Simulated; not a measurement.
# What HF and r²SCAN cost for CdSiH3OCl

CdSiH3OCl has 7 atoms, and is taken here as neutral and with spin multiplicity 1. A run at the r²SCAN-D4/def2-SVP level (96 basis functions) took 2.0 s, on 2 threads of an Arm Neoverse V2. Every run below took under ten seconds.

Neighbour distances: Cd–Cl 2.53 Å, Cd–Si 2.51 Å, Si–O 1.64 Å, O–H 0.96 Å. No bond of normal length joins CdSiHOCl, H and H, which come within 0.83 Å. Single points, computed with an electronic-structure code. Hardware for each run: 2 threads of an Arm Neoverse V2.
- r²SCAN-D4 (def2-SVP, 96 functions; no search from other starts; core potential): 2.0 s; energy −994.10516 hartree, HOMO–LUMO gap 2.09 eV
- HF (STO-3G, 53 functions): 0.40 s; energy −6227.31035 hartree

No cost ratio is given, since the runs differ in settings.

The r²SCAN-D4/def2-SVP run was launched with `dft run input.yaml --threads 2 --pin off --max-ram 5220MiB --events-out events.jsonl --progress --plain --runs-dir runs`.

Times are wall-clock times, each measured once on a shared host, where other jobs can slow it. The times of the program are those of a development build of December 2026. Unless noted, its times include a search for a lower state from other starts. Results belong to these settings; their convergence is not shown here.
